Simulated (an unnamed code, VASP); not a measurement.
# What r²SCAN cost for TaGe

The system is a crystal of composition TaGe. A relaxation of cell and atoms at the r²SCAN level (2 atoms, 12×12×14 k mesh) finished in 84 s in the unnamed code, on 1 thread of an Arm Neoverse V2.

Starting cell: 2 atoms, space group P4/mmm, edges of 3.328, 3.328 and 2.955 Å, angles of 90°, 16.37 Å³ per atom. Relaxation of cell and atoms, computed with the unnamed code. Settings: plane waves to 500 eV with PAW; a 12×12×14 k mesh; no spin polarisation. r²SCAN took 84 s on 1 thread of an Arm Neoverse V2. Result: relaxed volume 16.40 Å³/atom, no gap.

Starting cell: 2 atoms, space group P4/mmm, edges of 3.066, 3.066 and 3.549 Å, angles of 90°, 16.68 Å³ per atom. Relaxation of cell and atoms, run with VASP 6.6.1. Settings: plane waves to 500 eV with PAW (Ge_d, Ta_pv); a 6×6×6 k mesh; no spin polarisation; PBE. Result: relaxed volume 16.65 Å³/atom, no gap.

The r²SCAN run was launched with `dft run input.yaml --threads 1 --pin off --max-ram 2560MiB --backend cpu --events-out ev --progress --plain --runs-dir out`.

Times are wall-clock times, each measured once on a host shared with other jobs, which makes it rough. The unnamed code was a development build of December 2026, and later builds may differ in speed. The results hold for the settings shown, and need not be converged.
